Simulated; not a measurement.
# Mo14S27 at 2 levels of theory: results, times and hardware

The system is a supercell of composition Mo14S27. A relaxation of the atoms at the r²SCAN level (41 atoms, 2×2×2 k mesh) finished in 3.7 min, on 8 threads of an AMD EPYC (Zen 3). Every run below took under five minutes.

Starting cell: 41 atoms, edges of 8.425, 8.425 and 12.990 Å, angles of 90°, 90° and 120°, 19.48 Å³ per atom. Relaxation of the atoms, run with an electronic-structure code. Further output: fields on a grid. Settings: plane waves to 500 eV with PAW; a 2×2×2 k mesh; no spin polarisation. r²SCAN took 3.7 min on 8 threads of an AMD EPYC (Zen 3). Result: gap 0.68 eV.

Another structure of this composition, at the start: 41 atoms, edges of 8.261, 8.261 and 12.079 Å, angles of 90°, 90° and 120°, 17.41 Å³ per atom. Relaxation of the atoms, computed with an electronic-structure code. Further output: fields on a grid. Settings: plane waves to 420 eV with PAW; a 2×2×2 k mesh; no spin polarisation. LDA took 74 s on 4 threads of an Intel Xeon 6975P-C (Granite Rapids). Result: gap 0.43 eV.

The r²SCAN run was launched with `dft run input.yaml --threads 8 --pin off --max-ram 20480MiB --backend cpu --events-out ev --progress --plain --runs-dir out`.

Times are wall-clock times, each measured once on a host shared with other jobs, which makes it rough. The times of the program are those of a development build of December 2026. Gaps lie between the cell's highest filled and lowest empty level on the k mesh. Results belong to these settings; their convergence is not shown here.
